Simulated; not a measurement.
# The cost of calculations on ZrNH

ZrNH has 3 atoms, and is taken here as neutral and with spin multiplicity 1. A run at the CCSDT(Q)/def2-SVP level (50 basis functions) finished in 11 s, on 1 thread of an Arm Neoverse V2. Every run below took under a minute.

Neighbour distances: Zr–N 1.79 Å, N–H 1.01 Å. Single points, run with an electronic-structure code. Settings: core potential.

| Method | Basis | Energy (hartree) | Correlation energy (hartree) | Wall time | Hardware | Notes |
| --- | --- | --- | --- | --- | --- | --- |
| BLYP | def2-SVP (50 functions) | −102.24930 | – | 14 s | 1 thread, Arm Neoverse V2 | unrestricted |
| PBE | def2-SVP (50 functions) | −102.23664 | – | 12 s | 1 thread, Arm Neoverse V2 | unrestricted |
| r²SCAN | def2-SVP (50 functions) | −102.27080 | – | 21 s | 1 thread, Arm Neoverse V2 | unrestricted |
| HF | def2-SVP (50 functions) | −101.43630 | – | 1.8 s | 1 thread, Arm Neoverse V2 | unrestricted |
| B3LYP | def2-SVP (50 functions) | −102.29948 | – | 4.9 s | 1 thread, Arm Neoverse V2 | unrestricted |
| PBE0 | def2-SVP (50 functions) | −102.20284 | – | 5.0 s | 1 thread, Arm Neoverse V2 | unrestricted |
| ωB97M-V | def2-SVP (50 functions) | −102.17199 | – | 27 s | 1 thread, Arm Neoverse V2 | unrestricted |
| B2PLYP | def2-SVP (50 functions) | −102.06979 | – | 7.0 s | 1 thread, Arm Neoverse V2 | 5 frozen orbitals; unrestricted |
| RPA@PBE | def2-SVP (50 functions) | −101.83247 | −0.42165 | 17 s | 1 thread, Arm Neoverse V2 | 5 frozen orbitals; unrestricted |
| CCSD(T) | def2-SVP (50 functions) | −101.72191 | −0.28562 | 21 s | 1 thread, Arm Neoverse V2 | 5 frozen orbitals; unrestricted |
| CCSD(T) | def2-TZVPP (101 functions) | −101.85811 | −0.34725 | 5.0 s | 1 × NVIDIA H100 + 2 threads, AMD EPYC 7R13 (Zen 3) | 5 frozen orbitals |
| CCSDT(Q) | def2-SVP (50 functions) | −101.72492 | −0.29551 | 11 s | 1 thread, Arm Neoverse V2 | 5 frozen orbitals |

No ratio to PBE/def2-SVP is drawn for the higher levels, because of different hardware or settings or searches for a lower state. ⟨S²⟩ of the unrestricted determinant reaches 0.80, against 0.00 for a pure spin state. The T1 diagnostic reaches 0.082, so coupled cluster is less dependable here than usual.

The CCSDT(Q)/def2-SVP run was launched with `dft run in.yaml --threads 1 --pin off --events-out ev --progress --plain --max-ram 2393MiB`.

Times are wall-clock times, each measured once on a host shared with other jobs, which makes it rough. Other jobs may have used the GPU too. The program was a development build of December 2026, and later builds may differ in speed. Unless noted, its times include a search for a lower state from other starts. Results belong to these settings; their convergence is not shown here.
